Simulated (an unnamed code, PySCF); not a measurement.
# How long does CCSD(T) take for CH10ClNSi3?

CH10ClNSi3 (SMILES C[SiH2]N([SiH3])[SiH2]Cl) has 16 atoms, and is taken here as neutral and with spin multiplicity 1. A run at the CCSD(T)/def2-SVP level (150 basis functions) needed 24 s in the unnamed code, on 4 threads of an Arm Neoverse V1.

Neighbour distances include: Si–Cl 2.08 Å, Si–N 1.73 to 1.77 Å, Si–C 1.87 Å, Si–H 1.49 to 1.50 Å. Single points, computed with the unnamed code. Each one ran with 4 threads of an Arm Neoverse V1.
- MP2 (def2-TZVPP, 370 functions; 22 frozen orbitals): 12 s; energy −1425.62404 hartree, correlation energy −0.95333 hartree
- CCSD(T) (def2-SVP, 150 functions; 22 frozen orbitals): 24 s; energy −1424.93831 hartree, correlation energy −0.85187 hartree

No ratio is drawn from the two times, since the runs differ in settings.

Another geometry was used too. Neighbour distances include: Si–Cl 2.01 Å, Si–N 1.73 to 1.76 Å, Si–C 1.89 Å, Si–H 1.46 to 1.47 Å. NMR calculation with field gradients, run with PySCF 2.14.0 (with in-house routines). Settings: aug-cc-pVDZ (244 functions); density fitting; continuum solvent, chloroform; PBE0. Result: mean C shielding 199.4 ppm, mean H shielding 28.03 ppm, HOMO–LUMO gap 7.37 eV.

Neighbour distances include: Si–Cl 2.01 Å, Si–N 1.73 to 1.76 Å, Si–C 1.89 Å, Si–H 1.46 to 1.47 Å. Single point, run with the unnamed code. Settings: def2-SVP (150 functions); no search from other starts. r²SCAN-D4 took 2.5 s on 4 threads of an Arm Neoverse V1. Result: energy −1427.01752 hartree.

The CCSD(T)/def2-SVP run was launched with `dft run input.yaml --threads 4 --pin off --max-ram 7830MiB --events-out events.jsonl --progress --plain --runs-dir runs`.

Each time is the wall time of a single run on a shared host, where other jobs can slow it. The unnamed code was a development build of December 2026, and later builds may differ in speed. Unless noted, its times include a search for a lower state from other starts. Results belong to these settings; their convergence is not shown here.
